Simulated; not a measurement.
# Si2H3Cl2 at 2 levels of theory: results, times and hardware

Si2H3Cl2 has 7 atoms, and is taken here with a charge of +1 and with spin multiplicity 1. A run at the r²SCAN-D4/def2-SVP level (87 basis functions) needed 2.0 s, on 1 thread of an Intel Xeon 6975P-C (Granite Rapids).

Neighbour distances: Si–Cl 1.96 to 2.23 Å, Si–H 1.45 to 1.48 Å. Single points, computed with an electronic-structure code. Each one ran with 1 thread of an Intel Xeon 6975P-C (Granite Rapids).

| Method | Basis | Energy (hartree) | HOMO–LUMO gap (eV) | Wall time | Notes |
| --- | --- | --- | --- | --- | --- |
| r²SCAN-D4 | def2-SVP (87 functions) | −1500.33374 | 2.83 | 2.0 s | no search from other starts |
| HF | STO-3G (39 functions) | −1481.98098 | – | 0.18 s |  |

No cost ratio is given, since the runs differ in settings.

The r²SCAN-D4/def2-SVP run was launched with `dft run input.yaml --threads 1 --pin off --max-ram 2610MiB --events-out events.jsonl --progress --plain --runs-dir runs`.

Times are wall-clock times, each measured once on a shared host, where other jobs can slow it. The program was a development build of December 2026, and later builds may differ in speed. Unless noted, its times include a search for a lower state from other starts. The results hold for the settings shown, and need not be converged.
